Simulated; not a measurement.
What PBEsol and HSE06 cost for B24HO36

The system is a supercell of composition B24HO36. A run at the HSE06 level (61 atoms, 1×1×1 shifted k mesh) finished in 86 s, on 8 threads of an Intel Xeon Platinum 8375C (Ice Lake), building on an earlier run.

Cell: 61 atoms, edges of 11.257, 11.257 and 9.429 Å, angles of 131.3°, 131.3° and 84°, 8.98 Å³ per atom. Single points with forces, run with an electronic-structure code. Settings: spin-polarised; total moment held.

Method  Basis                         k mesh         Gap (eV)  Largest force (eV/Å)  Net moment (μB)  Wall time  Hardware                                            Notes
PBEsol  PAW (an earlier set), 420 eV  2×2×2 shifted  1.17      0.058                 1.00             22 s       8 threads, Intel Xeon Platinum 8375C (Ice Lake)     started from an earlier run; also populations, field gradients and analysis of states
r²SCAN  PAW (an earlier set), 500 eV  1×1×1 shifted  2.12      0.232                 1.00             14 s       8 threads, Intel Xeon Platinum 8375C (Ice Lake)
HSE06   PAW (an earlier set), 420 eV  1×1×1 shifted  3.07      0.387                 1.00             86 s       8 threads, Intel Xeon Platinum 8375C (Ice Lake)     started from an earlier run; also populations, field gradients and analysis of states
HSE06   PAW (an earlier set), 420 eV  1×1×1 shifted  3.07      0.387                 1.00             44 s       1 × NVIDIA H100 + 2 threads, AMD EPYC 7R13 (Zen 3)  started from an earlier run; also populations, field gradients and analysis of states

No ratio to PBEsol is drawn for r²SCAN, HSE06 (CPU) or HSE06 (GPU), since the runs differ in hardware or settings.

The HSE06 (CPU) run was launched with:
    dft run input.yaml --threads 8 --pin off --max-ram 19783MiB --backend cpu --events-out ev --progress --plain --runs-dir out

Each time is the wall time of a single run on a shared host, where other jobs can slow it. Other jobs may have used the GPU too. The times of the program are those of a development build of December 2026. With spin, its times can include a search for a lower state. Gaps lie between the cell's highest filled and lowest empty level on the k mesh. The 1×1×1 and 2×2×2 meshes are coarse, and a denser one would cost more. Results belong to these settings; their convergence is not shown here.
